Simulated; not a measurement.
# SnGe15 at 3 levels of theory: results, times and hardware

The system is a periodic cell of composition SnGe15. A run at the HSE06 level (64 atoms, 1×1×1 k mesh) needed 81 s, on one NVIDIA H100 GPU and 11 threads of an AMD EPYC 7R13 (Zen 3). Every run below took under five minutes.

Cell: 64 atoms, space group P1, edges of 11.458 Å, angles of 90°, 23.50 Å³ per atom. Single points with forces, populations and analysis of states, computed with an electronic-structure code. Settings: a 1×1×1 k mesh; no spin polarisation. Each one ran with one NVIDIA H100 GPU and 11 threads of an AMD EPYC 7R13 (Zen 3).

| Method | Basis | Gap (eV) | Largest force (eV/Å) | Wall time | Notes |
| --- | --- | --- | --- | --- | --- |
| PBE | PAW, 420 eV | 0.01 | 0.197 | 20 s |  |
| r²SCAN | PAW, 500 eV | 0.11 | 0.122 | 23 s | also fields on a grid |
| HSE06 | PAW, 420 eV | 0.57 | 0.120 | 81 s |  |

No ratio to PBE is drawn for r²SCAN or HSE06, because of different settings or a GPU on a shared host. From PBE to HSE06 the gap goes from 0.01 to 0.57 eV.

The HSE06 run was launched with `dft run in.yaml --threads 11 --pin off --max-ram 161500MiB --runs-dir r --events-out ev --progress --plain --backend cuda --devices 0, --max-vram 75GiB`.

Times are wall-clock times, each measured once on a host shared with other jobs, which makes it rough. Other jobs may have used the GPU too. The program was a development build of December 2026, and later builds may differ in speed. Gaps are read on the k mesh, which can miss the band edges. The results hold for the settings shown, and need not be converged.
